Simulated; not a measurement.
# How long does HSE06 take for Al3BN4?

The system is a periodic cell of composition Al3BN4. A run at the HSE06 level (96 atoms, 1×1×1 shifted k mesh) needed 63 s, on one NVIDIA H100 GPU and 2 threads of an AMD EPYC 7R13 (Zen 3).

Cell: 96 atoms, space group P1, edges of 8.960, 10.307 and 9.570 Å, angles of 90°, 9.21 Å³ per atom. Single point with forces, populations, fields on a grid and analysis of states, run with an electronic-structure code. Settings: plane waves to 420 eV with PAW; a 1×1×1 shifted k mesh; no spin polarisation; symmetry off. HSE06 took 63 s on one NVIDIA H100 GPU and 2 threads of an AMD EPYC 7R13 (Zen 3). Result: gap 6.32 eV, largest force 0.202 eV/Å.

Starting cell: 96 atoms, space group P1, edges of 8.912, 10.290 and 9.577 Å, angles of 90°, 9.15 Å³ per atom. Relaxation of the atoms and part of the cell, run with an electronic-structure code. Further output: populations. Settings: plane waves to 420 eV with PAW; a 1×1×1 shifted k mesh; no spin polarisation; symmetry off. PBEsol took 44 s on one NVIDIA H100 GPU and 2 threads of an AMD EPYC 7R13 (Zen 3). Result: relaxed volume 9.21 Å³/atom, gap 4.88 eV.

The HSE06 run was launched with `dft run in.yaml --threads 2 --pin off --max-ram 20900MiB --runs-dir r --events-out ev --progress --plain --backend cuda --devices 0, --max-vram 18GiB`.

Each time is the wall time of a single run on a shared host, where other jobs can slow it. Other jobs may have used the GPU too. The program was a development build of December 2026, and later builds may differ in speed. Gaps are read on the k mesh, which can miss the band edges. The 1×1×1 mesh is coarse, and a denser one would cost more. The results hold for the settings shown, and need not be converged.
